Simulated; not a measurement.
# What PBE and CCSD(T) cost for Zn3

Zn3 has 3 atoms, and is taken here with a charge of −1 and with spin multiplicity 2. A run at the CCSD(T)/def2-SVPD level (102 basis functions) took 13 s, on 4 threads of an Arm Neoverse V1, building on an earlier run. Every run below took under a minute.

Neighbour distances: Zn–Zn 2.70 Å. Single points, computed with an electronic-structure code. Settings: unrestricted; no search from other starts. Each one ran with 4 threads of an Arm Neoverse V1.

| Method | Basis | Energy (hartree) | Correlation energy (hartree) | Wall time | Notes |
| --- | --- | --- | --- | --- | --- |
| BLYP | def2-TZVPD (153 functions) | −5338.49185 | – | 3.8 s | started from an earlier run |
| PBE | def2-TZVPD (153 functions) | −5337.42634 | – | 3.6 s | started from an earlier run; also forces |
| r²SCAN | def2-TZVPD (153 functions) | −5338.16772 | – | 8.0 s | started from an earlier run |
| HF | 6-31G (81 functions) | −5332.42735 | – | 9.5 s |  |
| CAM-B3LYP | def2-TZVPD (153 functions) | −5338.53840 | – | 8.0 s | started from an earlier run |
| PBE0 | def2-TZVPD (153 functions) | −5337.46515 | – | 10 s | started from an earlier run |
| ωB97M-V | def2-TZVPD (153 functions) | −5337.91106 | – | 28 s | started from an earlier run |
| PBE-QIDH | def2-TZVPD (153 functions) | −5336.61690 | – | 11 s | 27 frozen orbitals; started from an earlier run |
| MP2 | def2-TZVPD (153 functions) | −5334.65358 | −1.25975 | 9.0 s | 27 frozen orbitals; started from an earlier run |
| RPA@PBE | def2-TZVPD (153 functions) | −5334.88118 | −1.59195 | 4.9 s | 27 frozen orbitals; started from an earlier run |
| CCSD(T) | def2-SVPD (102 functions) | −5333.55079 | −0.89123 | 13 s | 27 frozen orbitals; started from an earlier run |

No ratio to PBE/def2-TZVPD is drawn for the higher levels, since the runs differ in settings. The highest filled level lies above zero in at least one run, where the extra charge is then held only by the finite basis. ⟨S²⟩ of the unrestricted determinant reaches 1.01, against 0.75 for a pure spin state.

The CCSD(T)/def2-SVPD run was launched with `dft run in.yaml --threads 4 --pin off --events-out ev --progress --plain --max-ram 3916MiB`.

Each time is the wall time of a single run on a shared host, where other jobs can slow it. The times of the program are those of a development build of December 2026. The results hold for the settings shown, and need not be converged.
